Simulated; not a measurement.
What r²SCAN and PBE0 cost for C3H7O

C3H7O (SMILES CC(C)[O-]) has 11 atoms, and is taken here with a charge of −1 and with spin multiplicity 3, which need not be its ground state. A run at the PBE0/def2-TZVPD level (214 basis functions) needed 66 s, on 2 threads of an Intel Xeon at 2.7 GHz. Every run below took under five minutes.

Neighbour distances: C–O 1.34 Å, C–C 1.56 Å, C–H 1.10 to 1.15 Å. Single point, computed with an electronic-structure code. Settings: def2-TZVPD (214 functions); unrestricted. PBE0 took 66 s on 2 threads of an Intel Xeon at 2.7 GHz. Result: energy −193.48119 hartree.

Another geometry was used too. Neighbour distances: C–O 1.30 Å, C–C 1.58 Å, C–H 1.09 to 1.16 Å. Single point, run with an electronic-structure code. Settings: def2-SVPD (139 functions); unrestricted; no search from other starts. r²SCAN-D4 took 6.6 s on 2 threads of an Intel Xeon at 2.7 GHz. Result: energy −193.36522 hartree.

The PBE0/def2-TZVPD run was launched with:
    dft run input.yaml --threads 2 --pin off --max-ram 4350MiB --events-out events.jsonl --progress --plain --runs-dir runs

Each time is the wall time of a single run on a host shared with other jobs, which makes it rough. The program was a development build of December 2026, and later builds may differ in speed. Unless noted, its times include a search for a lower state from other starts. Results belong to these settings; their convergence is not shown here.
